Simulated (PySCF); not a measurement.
# C6H7NSe: results and run times by method

C6H7NSe (SMILES CC=C[Se]C=CC#N) has 15 atoms, and is taken here as neutral and with spin multiplicity 1. An NMR calculation at the CAM-B3LYP/pcSseg-1 level (195 basis functions) took 46 s in PySCF, on 1 thread of an Arm Neoverse V1. Every run below took under a minute.

Neighbour distances: C–Se 1.87 to 1.91 Å, C–N 1.15 Å, C–C 1.32 to 1.49 Å, C–H 1.08 to 1.09 Å. NMR calculations, run with PySCF 2.14.0 (with in-house routines). Settings: pcSseg-1 (195 functions); density fitting. Each one ran with 1 thread of an Arm Neoverse V1.

| Method | Mean C shielding (ppm) | Mean H shielding (ppm) | HOMO–LUMO gap (eV) | Wall time |
| --- | --- | --- | --- | --- |
| B97-D | 73.7 | 27.22 | 3.14 | 44 s |
| CAM-B3LYP | 70.0 | 27.16 | 7.16 | 46 s |

On like hardware and at like settings, CAM-B3LYP took about as long as B97-D.

Each time is the wall time of a single run on a host shared with other jobs, which makes it rough. The results hold for the settings shown, and need not be converged.
